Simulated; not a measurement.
# C2H4Al2F: results and run times by method

C2H4Al2F has 9 atoms, and is taken here as neutral and with spin multiplicity 2. A run at the r²SCAN-D4/def2-SVP level (98 basis functions) finished in 4.5 s, on 2 threads of an Arm Neoverse V1. Every run below took under ten seconds.

Neighbour distances include: Al–Al 2.62 Å, Al–F 1.66 Å, Al–C 2.03 to 2.04 Å, C–C 1.34 Å. Single points, run with an electronic-structure code. Settings: unrestricted. Each run used 2 threads of an Arm Neoverse V1.

| Method | Basis | Energy (hartree) | Wall time | Notes |
| --- | --- | --- | --- | --- |
| r²SCAN-D4 | def2-SVP (98 functions) | −662.86537 | 4.5 s | no search from other starts |
| HF | STO-3G (37 functions) | −653.12786 | 0.30 s |  |

No cost ratio is given, since the runs differ in settings. ⟨S²⟩ of the unrestricted determinant reaches 1.09, against 0.75 for a pure spin state.

The r²SCAN-D4/def2-SVP run was launched with `dft run input.yaml --threads 2 --pin off --max-ram 4350MiB --events-out events.jsonl --progress --plain --runs-dir runs`.

Times are wall-clock times, each measured once on a shared host, where other jobs can slow it. The program was a development build of December 2026, and later builds may differ in speed. Unless noted, its times include a search for a lower state from other starts. The results hold for the settings shown, and need not be converged.
